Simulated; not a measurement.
# How long does MP2 take for NiAl6?

NiAl6 has 7 atoms, and is taken here with a charge of −1 and with spin multiplicity 2. A run at the MP2/def2-TZVPD level (306 basis functions) took 58 s, on 4 threads of an Arm Neoverse V2, building on an earlier run. Every run below took under five minutes.

Neighbour distances: Ni–Al 2.34 to 2.42 Å, Al–Al 2.56 to 2.98 Å. Single points, computed with an electronic-structure code. Settings: def2-TZVPD (306 functions); unrestricted; no search from other starts; started from an earlier run. Hardware for each run: 4 threads of an Arm Neoverse V2.

| Method | Energy (hartree) | Correlation energy (hartree) | Wall time | Notes |
| --- | --- | --- | --- | --- |
| PBE-D4 | −2962.10301 | – | 18 s | also forces |
| r²SCAN-D4 | −2962.92666 | – | 2.0 min |  |
| HF | −2958.26940 | – | 60 s |  |
| PBE0-D4 | −2962.15150 | – | 44 s |  |
| r²SCAN0-D4 | −2962.78660 | – | 2.4 min |  |
| r²SCANh-D4 | −2962.86927 | – | 2.2 min |  |
| MP2 | −2959.42994 | −1.16053 | 58 s | 35 frozen orbitals |

No ratio to PBE-D4 is drawn for the higher levels, since the runs differ in settings. ⟨S²⟩ of the unrestricted determinant reaches 3.31, against 0.75 for a pure spin state.

The MP2 run was launched with `dft run in.yaml --threads 4 --pin off --events-out ev --progress --plain --max-ram 4787MiB`.

Times are wall-clock times, each measured once on a host shared with other jobs, which makes it rough. The times of the program are those of a development build of December 2026. The results hold for the settings shown, and need not be converged.
